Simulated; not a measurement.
# GaH3SO2 at 2 levels of theory: results, times and hardware

GaH3SO2 (SMILES O[S][GaH][OH]) has 7 atoms, and is taken here as neutral and with spin multiplicity 1. A run at the r²SCAN-D4/def2-SVP level (93 basis functions) needed 1.8 s, on 2 threads of an Arm Neoverse V1. Every run below took under ten seconds.

Neighbour distances include: Ga–S 2.24 Å, Ga–O 1.70 Å, S–O 1.73 Å, Ga–H 1.52 Å. Single points, run with an electronic-structure code. Each run used 2 threads of an Arm Neoverse V1.
- r²SCAN-D4 (def2-SVP, 93 functions; no search from other starts): 1.8 s; energy −2474.69759 hartree, HOMO–LUMO gap 3.60 eV
- HF (STO-3G, 40 functions): 0.20 s; energy −2443.45973 hartree

No cost ratio is given, since the runs differ in settings.

The r²SCAN-D4/def2-SVP run was launched with `dft run input.yaml --threads 2 --pin off --max-ram 5220MiB --events-out events.jsonl --progress --plain --runs-dir runs`.

Each time is the wall time of a single run on a host shared with other jobs, which makes it rough. The program was a development build of December 2026, and later builds may differ in speed. Unless noted, its times include a search for a lower state from other starts. The results hold for the settings shown, and need not be converged.
